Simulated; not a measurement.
# Ti4P3 at 3 levels of theory: results, times and hardware

The system is a crystal of composition Ti4P3. A relaxation of cell and atoms at the r²SCAN level (14 atoms, 6×6×6 k mesh) finished in 78 s, on 4 threads of an Arm Neoverse V2. Every run below took under five minutes.

Starting cell: 14 atoms, space group I-43d, edges of 6.434 Å, angles of 109.5°, 14.65 Å³ per atom. Relaxations of cell and atoms, run with an electronic-structure code. Settings: a 6×6×6 k mesh; no spin polarisation. Each one ran with 4 threads of an Arm Neoverse V2.
- LDA (plane waves to 420 eV with PAW (an earlier set)): 35 s; relaxed volume 13.80 Å³/atom, no gap
- PBE (plane waves to 420 eV with PAW (an earlier set)): 43 s; relaxed volume 14.63 Å³/atom, no gap
- r²SCAN (plane waves to 500 eV with PAW (an earlier set)): 78 s; relaxed volume 14.56 Å³/atom, no gap

No ratio to PBE is drawn for r²SCAN, since the runs differ in settings.

The r²SCAN run was launched with `dft run input.yaml --threads 4 --pin off --max-ram 10240MiB --backend cpu --events-out ev --progress --plain --runs-dir out`.

Each time is the wall time of a single run on a host shared with other jobs, which makes it rough. The program was a development build of December 2026, and later builds may differ in speed. Results belong to these settings; their convergence is not shown here.
